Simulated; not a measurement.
# CH3NO3: results and run times by method

CH3NO3 (SMILES C=N.O=[O+][O-]) has 8 atoms, and is taken here as neutral and with spin multiplicity 1. A run at the B2PLYP/cc-pVTZ level (192 basis functions) finished in 27 s, on 1 thread of an Intel Xeon at 2.5 GHz (Skylake/Cascade Lake). Every run below took under a minute.

Neighbour distances: O–O 1.25 to 1.27 Å, C–N 1.24 Å, N–H 1.04 Å, C–H 1.09 Å. No bond of normal length joins O3 and CH3N, which come within 1.59 Å. Single points, run with an electronic-structure code. Hardware for each run: 1 thread of an Intel Xeon at 2.5 GHz (Skylake/Cascade Lake).
- PBE-D3(BJ) (cc-pVTZ, 192 functions): 12 s; energy −319.85891 hartree
- SVWN5 (cc-pVTZ, 192 functions): 10 s; energy −317.79879 hartree
- r²SCAN+rVV10 (cc-pVTZ, 192 functions): 28 s; energy −319.95167 hartree
- ωB97X-V (aug-pcseg-1, 142 functions): 39 s; energy −319.87311 hartree
- B2PLYP (cc-pVTZ, 192 functions; 5 frozen orbitals): 27 s; energy −319.95076 hartree

No ratio to PBE-D3(BJ)/cc-pVTZ is drawn for r²SCAN+rVV10/cc-pVTZ, ωB97X-V/aug-pcseg-1 or B2PLYP/cc-pVTZ, because of different settings or searches for a lower state. A busy host probably lengthened several of these runs.

The B2PLYP/cc-pVTZ run was launched with `dft run in.yaml --threads 1 --pin off --max-ram 2610MiB --events-out events.jsonl --progress --plain --runs-dir runs`.

Times are wall-clock times, each measured once on a host shared with other jobs, which makes it rough. The times of the program are those of a development build of December 2026. Unless noted, its times include a search for a lower state from other starts. Results belong to these settings; their convergence is not shown here.
